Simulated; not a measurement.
# What PBE and CCSD(T) cost for PdAu2

PdAu2 has 3 atoms, and is taken here as neutral and with spin multiplicity 1. A run at the CCSD(T)/def2-TZVP level (120 basis functions) needed 19 s, on 4 threads of an Arm Neoverse N1, building on an earlier run.

Neighbour distances: Au–Au 2.69 Å, Pd–Au 2.62 Å. Single points, computed with an electronic-structure code. Settings: def2-TZVP (120 functions); no search from other starts; core potential; started from an earlier run. Each run used 4 threads of an Arm Neoverse N1.

| Method | Energy (hartree) | Correlation energy (hartree) | HOMO–LUMO gap (eV) | Dipole (D) | Wall time | Notes |
| --- | --- | --- | --- | --- | --- | --- |
| PBE-D4 | −399.53399 | – | 0.72 | 0.61 | 2.6 s | also forces |
| r²SCAN-D4 | −399.57802 | – | 0.94 | – | 4.5 s |  |
| HSE06-D4 | −399.39636 | – | 1.96 | – | 3.0 s |  |
| r²SCAN0-D4 | −399.40019 | – | 2.86 | – | 5.5 s |  |
| r²SCANh-D4 | −399.50594 | – | 1.72 | – | 5.5 s |  |
| B2PLYP | −398.87855 | – | – | – | 6.0 s | no frozen orbitals |
| RPA@PBE | −398.29639 | −1.72820 | – | – | 5.5 s | no frozen orbitals |
| CCSD(T) | −397.92699 | −1.28291 | – | – | 19 s | no frozen orbitals |

No ratio to PBE-D4 is drawn for the higher levels, since the runs differ in settings.

The CCSD(T) run was launched with `dft run in.yaml --threads 4 --pin off --events-out ev --progress --plain --max-ram 3916MiB`.

Each time is the wall time of a single run on a host shared with other jobs, which makes it rough. The program was a development build of December 2026, and later builds may differ in speed. The results hold for the settings shown, and need not be converged.
